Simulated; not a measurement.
# C3H10GeSSi: results and run times by method

C3H10GeSSi (SMILES C=[CH][GeH2][S][SiH2]C) has 16 atoms, and is taken here as neutral and with spin multiplicity 1. A run at the CCSD(T)/def2-SVP level (160 basis functions) took 47 s, on 4 threads of an Arm Neoverse V2. Every run below took under a minute.

Neighbour distances include: Ge–S 2.24 Å, Ge–C 1.94 Å, Si–S 2.16 Å, Si–C 1.88 Å. Single points, computed with an electronic-structure code. Each one ran with 4 threads of an Arm Neoverse V2.

| Method | Basis | Energy (hartree) | Correlation energy (hartree) | HOMO–LUMO gap (eV) | Dipole (D) | Wall time | Notes |
| --- | --- | --- | --- | --- | --- | --- | --- |
| PBE0 | def2-SVPD (229 functions) | −2883.83206 | – | 6.18 | 2.43 | 8.7 s | also forces |
| MP2 | def2-TZVPP (365 functions) | −2882.42939 | −1.06610 | – | – | 14 s | 22 frozen orbitals |
| CCSD(T) | def2-SVP (160 functions) | −2881.70414 | −0.97791 | – | – | 47 s | 22 frozen orbitals |

No ratio to PBE0/def2-SVPD is drawn for MP2/def2-TZVPP or CCSD(T)/def2-SVP, since the runs differ in settings.

Another geometry was used too. Neighbour distances include: Ge–S 2.21 Å, Ge–C 1.96 Å, Si–S 2.16 Å, Si–C 1.89 Å. Single point, run with an electronic-structure code. Settings: def2-SVP (160 functions); no search from other starts. r²SCAN-D4 took 2.7 s on 4 threads of an Arm Neoverse V2. Result: energy −2884.35547 hartree.

The CCSD(T)/def2-SVP run was launched with `dft run input.yaml --threads 4 --pin off --max-ram 7830MiB --events-out events.jsonl --progress --plain --runs-dir runs`.

Each time is the wall time of a single run on a host shared with other jobs, which makes it rough. The times of the program are those of a development build of December 2026. Unless noted, its times include a search for a lower state from other starts. The results hold for the settings shown, and need not be converged.
